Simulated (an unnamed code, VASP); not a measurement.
The cost of calculations on HgGeCl4

The system is a crystal of composition HgGeCl4. A relaxation of cell and atoms at the r²SCAN+rVV10 level (6 atoms, 4×6×4 k mesh) finished in 3.8 min in the unnamed code, on 2 threads of an Arm Neoverse N1.

Starting cell: 6 atoms, space group P2/m, edges of 6.219, 3.869 and 6.744 Å, angles of 90°, 27.04 Å³ per atom. Relaxation of cell and atoms, computed with the unnamed code. Settings: plane waves to 500 eV with PAW; a 4×6×4 k mesh; no spin polarisation. r²SCAN+rVV10 took 3.8 min on 2 threads of an Arm Neoverse N1. Result: relaxed volume 25.45 Å³/atom, gap 2.21 eV.

The cell is the same as at the start above. Single point with forces and stress, run with VASP 6.6.1. Settings: plane waves to 500 eV with PAW (Cl, Ge_d, Hg); a 4×6×4 k mesh; no spin polarisation; PBEsol. Result: gap 1.89 eV, pressure 0.1 GPa, largest force 0.037 eV/Å.

The r²SCAN+rVV10 run was launched with:
    dft run input.yaml --threads 2 --pin off --max-ram 2211MiB --backend cpu --events-out ev --progress --plain --runs-dir out

Each time is the wall time of a single run on a host shared with other jobs, which makes it rough. The times of the unnamed code are those of a development build of December 2026. Gaps are read on the k mesh, which can miss the band edges. Results belong to these settings; their convergence is not shown here.
